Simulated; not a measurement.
# How long does r²SCAN take for Si3H4BrF?

Si3H4BrF (SMILES F[SiH2][Si][SiH2]Br) has 9 atoms, and is taken here as neutral and with spin multiplicity 1. A run at the r²SCAN-D4/def2-SVP level (120 basis functions) finished in 2.3 s, on 2 threads of an Intel Xeon Platinum 8375C (Ice Lake). Every run below took under ten seconds.

Neighbour distances: Si–Br 2.30 Å, Si–Si 2.31 to 2.32 Å, Si–F 1.63 Å, Si–H 1.47 Å. Single points, computed with an electronic-structure code. Each run used 2 threads of an Intel Xeon Platinum 8375C (Ice Lake).
- r²SCAN-D4 (def2-SVP, 120 functions; no search from other starts): 2.3 s; energy −3544.10499 hartree, HOMO–LUMO gap 1.59 eV
- HF (STO-3G, 54 functions): 0.45 s; energy −3501.82942 hartree

No cost ratio is given, since the runs differ in settings.

The r²SCAN-D4/def2-SVP run was launched with `dft run input.yaml --threads 2 --pin off --max-ram 4350MiB --events-out events.jsonl --progress --plain --runs-dir runs`.

Times are wall-clock times, each measured once on a shared host, where other jobs can slow it. The program was a development build of December 2026, and later builds may differ in speed. Unless noted, its times include a search for a lower state from other starts. The results hold for the settings shown, and need not be converged.
